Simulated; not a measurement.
# ZrTiB4 at 2 levels of theory: results, times and hardware

The system is a crystal of composition ZrTiB4. A run at the r²SCAN level (6 atoms, 12×12×6 k mesh) finished in 64 s, on 1 thread of an Arm Neoverse V2.

Cell: 6 atoms, space group P6/mmm, edges of 3.101, 3.101 and 6.783 Å, angles of 90°, 90° and 120°, 9.41 Å³ per atom. Single points with forces, stress, bands on a path, DOS, Bader charges, populations and fields on a grid, run with an electronic-structure code. Settings: a 12×12×6 k mesh; no spin polarisation. Each run used 1 thread of an Arm Neoverse V2.
- PBE (plane waves to 420 eV with PAW): 46 s; no gap, pressure 0.0 GPa, largest force 0.003 eV/Å
- r²SCAN (plane waves to 500 eV with PAW): 64 s; no gap, pressure −0.7 GPa, largest force 0.034 eV/Å

No ratio is drawn from the two times, since the runs differ in settings.

The r²SCAN run was launched with `dft run input.yaml --threads 1 --pin off --max-ram 2560MiB --backend cpu --events-out ev --progress --plain --runs-dir out`.

Times are wall-clock times, each measured once on a host shared with other jobs, which makes it rough. The program was a development build of December 2026, and later builds may differ in speed. The results hold for the settings shown, and need not be converged.
